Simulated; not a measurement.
# La8NiAl7O24: results and run times by method

The system is a supercell of composition La8NiAl7O24 with a charge of +1 per cell. A run at the HSE06 level (40 atoms, 1×1×1 shifted k mesh) finished in 36 s, on one NVIDIA H100 GPU and 2 threads of an AMD EPYC 7R13 (Zen 3). Every run below took under five minutes.

Cell: 40 atoms, edges of 7.544 Å, angles of 90°, 10.73 Å³ per atom. Single point with forces, populations and analysis of states, run with an electronic-structure code. Settings: plane waves to 420 eV with PAW; a 1×1×1 shifted k mesh; no spin polarisation; symmetry off. HSE06 took 36 s on one NVIDIA H100 GPU and 2 threads of an AMD EPYC 7R13 (Zen 3). Result: gap 3.03 eV, largest force 0.335 eV/Å.

Starting cell: 40 atoms, edges of 7.544 Å, angles of 90°, 10.73 Å³ per atom. Its atoms' positions may differ from those above. Relaxation of the atoms, run with an electronic-structure code. Further output: populations and fields on a grid. Settings: plane waves to 420 eV with PAW; a 1×1×1 shifted k mesh; no spin polarisation; symmetry off. PBEsol took 67 s on one NVIDIA H100 GPU and 2 threads of an AMD EPYC 7R13 (Zen 3). Result: gap 1.57 eV.

The HSE06 run was launched with `dft run in.yaml --threads 2 --pin off --max-ram 20900MiB --runs-dir r --events-out ev --progress --plain --backend cuda --devices 0, --max-vram 18GiB`.

Each time is the wall time of a single run on a host shared with other jobs, which makes it rough. Other jobs may have used the GPU too. The program was a development build of December 2026, and later builds may differ in speed. Gaps lie between the cell's highest filled and lowest empty level on the k mesh. The 1×1×1 mesh is coarse, and a denser one would cost more. Results belong to these settings; their convergence is not shown here.
